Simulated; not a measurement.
What PBE and RPA@PBE cost for C12H20Ge

C12H20Ge has 33 atoms, and is taken here as neutral and with spin multiplicity 1. A run at the RPA@PBE/def2-SVP level (300 basis functions) needed 31 s, on 4 threads of an Arm Neoverse V2, building on an earlier run.

Neighbour distances: Ge–C 1.98 Å, C–C 1.34 to 1.49 Å, C–H 1.09 to 1.11 Å. Single points, computed with an electronic-structure code. Settings: no search from other starts. Hardware for each run: 4 threads of an Arm Neoverse V2.

Method     Basis                      Energy (hartree)  Correlation energy (hartree)  HOMO–LUMO gap (eV)  Dipole (D)  Wall time  Notes
PBE-D4     def2-SVP (300 functions)   −2544.70792       –                             4.58                –           6.5 s      started from an earlier run
r²SCAN-D4  def2-TZVP (540 functions)  −2546.12263       –                             4.87                –           25 s       started from an earlier run
HF         STO-3G (98 functions)      −2512.16130       –                             15.57               –           1.1 s
PBE0-D4    def2-SVP (300 functions)   −2544.83840       –                             6.64                –           14 s       started from an earlier run
ωB97M-V    6-31G (175 functions)      −2545.44310       –                             –                   0.37        31 s       also forces
MP2        def2-SVP (300 functions)   −2542.62249       −1.87542                      –                   –           16 s       21 frozen orbitals; started from an earlier run
RPA@PBE    def2-SVP (300 functions)   −2543.68120       −3.04087                      –                   –           31 s       21 frozen orbitals; started from an earlier run

No ratio to PBE-D4/def2-SVP is drawn for the higher levels, because of different settings or a start from an earlier run.

The RPA@PBE/def2-SVP run was launched with:
    dft run in.yaml --threads 4 --pin off --events-out ev --progress --plain --max-ram 6963MiB

Each time is the wall time of a single run on a host shared with other jobs, which makes it rough. The times of the program are those of a development build of December 2026. The results hold for the settings shown, and need not be converged.
